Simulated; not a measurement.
# How long does CCSD(T) take for Si2H7O2Cl3?

Si2H7O2Cl3 has 14 atoms, and is taken here as neutral and with spin multiplicity 1. A run at the CCSD(T)/def2-TZVPP level (370 basis functions) took 22 s, on one NVIDIA H100 GPU and 4 threads of an AMD EPYC 7R13 (Zen 3).

Neighbour distances: Si–Cl 2.02 to 2.05 Å, Si–O 1.60 Å, Si–H 1.48 to 1.49 Å, O–H 0.96 to 0.98 Å. No bond of normal length joins SiHOCl3, SiH4 and H2O, which come within 1.74 Å. The geometry need not be a minimum. Single points, run with an electronic-structure code.

| Method | Basis | Energy (hartree) | Correlation energy (hartree) | HOMO–LUMO gap (eV) | Wall time | Hardware | Notes |
| --- | --- | --- | --- | --- | --- | --- | --- |
| BLYP-D4 | def2-TZVPP (370 functions) | −2114.56199 | – | – | 5.5 s | 1 × NVIDIA H100 + 4 threads, AMD EPYC 7R13 (Zen 3) |  |
| PBE-D4 | def2-TZVPP (370 functions) | −2113.56504 | – | – | 4.5 s | 1 × NVIDIA H100 + 4 threads, AMD EPYC 7R13 (Zen 3) |  |
| B97M-V | def2-TZVPP (370 functions) | −2114.03934 | – | – | 8.5 s | 1 × NVIDIA H100 + 4 threads, AMD EPYC 7R13 (Zen 3) |  |
| r²SCAN-D4 | def2-TZVPP (370 functions) | −2114.37591 | – | – | 8.5 s | 1 × NVIDIA H100 + 4 threads, AMD EPYC 7R13 (Zen 3) |  |
| HF | STO-3G (62 functions) | −2086.83482 | – | – | 0.35 s | 4 threads, AMD EPYC 7R13 (Zen 3) |  |
| B3LYP-D4 | def2-TZVPP (370 functions) | −2114.70202 | – | – | 7.0 s | 1 × NVIDIA H100 + 4 threads, AMD EPYC 7R13 (Zen 3) |  |
| PBE0-D4 | def2-TZVPP (370 functions) | −2113.73742 | – | 8.94 | 7.0 s | 1 × NVIDIA H100 + 4 threads, AMD EPYC 7R13 (Zen 3) |  |
| ωB97M-V | def2-TZVPP (370 functions) | −2114.42613 | – | – | 7.5 s | 1 × NVIDIA H100 + 4 threads, AMD EPYC 7R13 (Zen 3) |  |
| PBE-QIDH | def2-TZVPP (370 functions) | −2113.29435 | – | – | 4.8 s | 1 × NVIDIA H100 + 4 threads, AMD EPYC 7R13 (Zen 3) | 27 frozen orbitals |
| MP2 | def2-QZVPP (674 functions) | −2112.03024 | −1.45277 | – | 13 s | 1 × NVIDIA H100 + 4 threads, AMD EPYC 7R13 (Zen 3) | 27 frozen orbitals |
| RPA@PBE | def2-TZVPP (370 functions) | −2112.60871 | −2.18801 | – | 7.0 s | 1 × NVIDIA H100 + 4 threads, AMD EPYC 7R13 (Zen 3) | 27 frozen orbitals |
| CCSD(T) | def2-TZVPP (370 functions) | −2111.97937 | −1.46574 | – | 22 s | 1 × NVIDIA H100 + 4 threads, AMD EPYC 7R13 (Zen 3) | 27 frozen orbitals |

No ratio to PBE-D4/def2-TZVPP is drawn for the higher levels, because of different settings or a GPU on a shared host.

The CCSD(T)/def2-TZVPP run was launched with `dft run in.yaml --threads 4 --pin off --events-out ev --progress --plain --max-ram 66560MiB --backend cuda --devices 0, --max-vram 37GiB`.

Each time is the wall time of a single run on a shared host, where other jobs can slow it. Other jobs may have used the GPU too. The program was a development build of December 2026, and later builds may differ in speed. Unless noted, its times include a search for a lower state from other starts. Results belong to these settings; their convergence is not shown here.
